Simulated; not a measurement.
# The cost of calculations on BiPO4

The system is a periodic cell of composition BiPO4. A run at the HSE06 level (12 atoms, 4×2×4 k mesh) finished in 55 s, on one NVIDIA H100 GPU and 2 threads of an AMD EPYC 7R13 (Zen 3). Every run below took under ten minutes.

Cell: 12 atoms, edges of 4.741, 7.202 and 4.740 Å, angles of 90°, 95.1° and 90°, 13.43 Å³ per atom. Single points with forces, stress and bands on a path, run with an electronic-structure code. Settings: no spin polarisation. Each run used one NVIDIA H100 GPU and 2 threads of an AMD EPYC 7R13 (Zen 3).

| Method | Basis | k mesh | Gap (eV) | Pressure (GPa) | Largest force (eV/Å) | Wall time | Notes |
| --- | --- | --- | --- | --- | --- | --- | --- |
| PBE | PAW, 420 eV | 6×4×6 | 3.88 | 5.3 | 0.539 | 11 s |  |
| r²SCAN | PAW, 500 eV | 6×4×6 | 4.37 | 0.0 | 0.005 | 6.3 s |  |
| HSE06 | PAW, 420 eV | 4×2×4 | 5.15 | −0.6 | 0.206 | 55 s |  |
| PBE0 | PAW, 420 eV | 4×2×4 | 5.87 | −0.7 | 0.210 | 69 s | also fields on a grid |

No ratio to PBE is drawn for r²SCAN, HSE06 or PBE0, since the runs differ in settings.

Starting cell: 12 atoms, space group P2_1/m, edges of 4.709, 7.073 and 4.871 Å, angles of 90°, 96.2° and 90°, 13.44 Å³ per atom. Relaxations of cell and atoms, computed with an electronic-structure code. Settings: no spin polarisation.

| Method | Basis | k mesh | Relaxed volume (Å³/atom) | Gap (eV) | Wall time | Hardware |
| --- | --- | --- | --- | --- | --- | --- |
| PBEsol | PAW, 420 eV | 6×4×6 | 13.36 | 3.73 | 7.2 min | 4 threads, AMD EPYC (Zen 3) |
| r²SCAN | PAW (an earlier set), 500 eV | 4×4×4 | 13.58 | 4.54 | 46 s | 4 threads, Intel Xeon 6975P-C (Granite Rapids) |

No cost ratio is given, since the runs differ in hardware and settings.

The r²SCAN (relaxation) run was launched with `dft run input.yaml --threads 4 --pin off --max-ram 10240MiB --backend cpu --events-out ev --progress --plain --runs-dir out`.

Each time is the wall time of a single run on a shared host, where other jobs can slow it. Other jobs may have used the GPU too. The program was a development build of December 2026, and later builds may differ in speed. Gaps are read on the k mesh, which can miss the band edges. The results hold for the settings shown, and need not be converged.
